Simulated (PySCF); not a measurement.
# The cost of calculations on SiHF4

SiHF4 (SMILES F[SiH-](F)(F)F) has 6 atoms, and is taken here with a charge of −1 and with spin multiplicity 1. A run at the ωB97X-D3(BJ)/ma-def2-SVP level (99 basis functions) finished in 1.8 s in PySCF, on 1 thread of an Arm Neoverse V1. Every run below took under ten seconds.

Neighbour distances: Si–F 1.66 to 1.71 Å, Si–H 1.50 Å. Single points, run with PySCF 2.14.0 (with in-house routines). Settings: density fitting. Hardware for each run: 1 thread of an Arm Neoverse V1.
- BP86 (def2-SV(P), 76 functions): 2.2 s; energy −689.34369 hartree, HOMO–LUMO gap 8.60 eV
- ωB97X-D3(BJ) (ma-def2-SVP, 99 functions; continuum solvent, dichloromethane): 1.8 s; energy −689.51003 hartree, HOMO–LUMO gap 12.87 eV

No ratio is drawn from the two times, since the runs differ in settings.

Times are wall-clock times, each measured once on a shared host, where other jobs can slow it. The results hold for the settings shown, and need not be converged.
